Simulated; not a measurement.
Timings for Cu2O: PBE, CCSD(T) and more

Cu2O has 3 atoms, and is taken here with a charge of +1 and with spin multiplicity 4, which need not be its ground state. A run at the CCSD(T)/def2-TZVPP level (159 basis functions) took 44 s, on 4 threads of an Arm Neoverse V1, building on an earlier run. Every run below took under a minute.

Neighbour distances: Cu–O 1.76 Å. Single points, run with an electronic-structure code. Settings: unrestricted; no search from other starts; started from an earlier run. Hardware for each run: 4 threads of an Arm Neoverse V1.

Method      Basis                       Energy (hartree)  Correlation energy (hartree)  Wall time  Notes
PBE-D4      def2-TZVP (121 functions)   −3355.37189       –                             3.1 s
r²SCAN-D4   def2-TZVP (121 functions)   −3355.86127       –                             8.0 s
HF          def2-TZVP (121 functions)   −3352.50385       –                             3.7 s
BHLYP-D4    def2-TZVP (121 functions)   −3355.76641       –                             15 s
r²SCANh-D4  def2-TZVP (121 functions)   −3355.79542       –                             20 s
ωB97X-V     def2-TZVP (121 functions)   −3355.53642       –                             39 s
PBE-QIDH    def2-TZVP (121 functions)   −3354.74261       –                             16 s       19 frozen orbitals
MP2         def2-TZVP (121 functions)   −3353.40637       −0.90251                      5.0 s      19 frozen orbitals
RPA@PBE     def2-TZVP (121 functions)   −3353.67993       −1.48265                      5.0 s      19 frozen orbitals
CCSD(T)     def2-TZVPP (159 functions)  −3353.51888       −1.01021                      44 s       19 frozen orbitals

No ratio to PBE-D4/def2-TZVP is drawn for the higher levels, because of different settings or a start from an earlier run.

The CCSD(T)/def2-TZVPP run was launched with:
    dft run in.yaml --threads 4 --pin off --events-out ev --progress --plain --max-ram 3916MiB

Each time is the wall time of a single run on a host shared with other jobs, which makes it rough. The times of the program are those of a development build of December 2026. Results belong to these settings; their convergence is not shown here.
